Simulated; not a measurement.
# Timings for C5H6BCl2F: r²SCAN, CCSD(T) and more

C5H6BCl2F (SMILES C=CC1(B(Cl)Cl)CC1F) has 15 atoms, and is taken here as neutral and with spin multiplicity 1. A run at the CCSD(T)/def2-SVP level (164 basis functions) took 37 s, on 4 threads of an Intel Xeon Platinum 8488C (Sapphire Rapids).

Neighbour distances include: B–Cl 1.76 to 1.77 Å, C–F 1.36 Å, C–C 1.35 to 1.55 Å, B–C 1.56 Å. Single points, run with an electronic-structure code. Each run used 4 threads of an Intel Xeon Platinum 8488C (Sapphire Rapids).
- MP2 (def2-TZVPP, 385 functions; 17 frozen orbitals): 11 s; energy −1237.66227 hartree, correlation energy −1.53662 hartree
- CCSD(T) (def2-SVP, 164 functions; 17 frozen orbitals): 37 s; energy −1236.77252 hartree, correlation energy −1.31524 hartree

No cost ratio is given, since the runs differ in settings.

Another geometry was used too. Neighbour distances include: B–Cl 1.72 Å, C–F 1.36 Å, C–C 1.32 to 1.53 Å, B–C 1.57 Å. Single point, computed with an electronic-structure code. Settings: def2-SVP (164 functions); no search from other starts. r²SCAN-D4 took 1.5 s on 4 threads of an Intel Xeon Platinum 8488C (Sapphire Rapids). Result: energy −1238.51540 hartree.

The CCSD(T)/def2-SVP run was launched with `dft run input.yaml --threads 4 --pin off --max-ram 7830MiB --events-out events.jsonl --progress --plain --runs-dir runs`.

Each time is the wall time of a single run on a host shared with other jobs, which makes it rough. The program was a development build of December 2026, and later builds may differ in speed. Unless noted, its times include a search for a lower state from other starts. The results hold for the settings shown, and need not be converged.
